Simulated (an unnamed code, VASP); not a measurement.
# What r²SCAN cost for Li3N2H3

The system is a crystal of composition Li3N2H3. A relaxation of cell and atoms at the r²SCAN+rVV10 level (8 atoms, 8×8×8 k mesh) finished in 28 s in the unnamed code, on 4 threads of an Arm Neoverse V1.

Starting cell: 8 atoms, space group R3m, edges of 6.509 Å, angles of 27.3°, 6.38 Å³ per atom. Relaxation of cell and atoms, computed with the unnamed code. Settings: plane waves to 500 eV with PAW; an 8×8×8 k mesh; no spin polarisation. r²SCAN+rVV10 took 28 s on 4 threads of an Arm Neoverse V1. Result: relaxed volume 6.39 Å³/atom, gap 0.61 eV.

The cell is the same as at the start above. Single point with forces, stress and fields on a grid, run with VASP 6.6.1. Settings: plane waves to 750 eV with PAW (H, Li_sv, N); an 8×8×8 k mesh; no spin polarisation; PBEsol with 1 MPI rank on an AMD EPYC (Zen 5). Result: gap 0.59 eV, pressure 0.1 GPa, largest force 0.042 eV/Å.

The r²SCAN+rVV10 run was launched with `dft run input.yaml --threads 4 --pin off --max-ram 4608MiB --backend cpu --events-out ev --progress --plain --runs-dir out`.

Times are wall-clock times, each measured once on a host shared with other jobs, which makes it rough. The unnamed code was a development build of December 2026, and later builds may differ in speed. Gaps are read on the k mesh, which can miss the band edges. The results hold for the settings shown, and need not be converged.
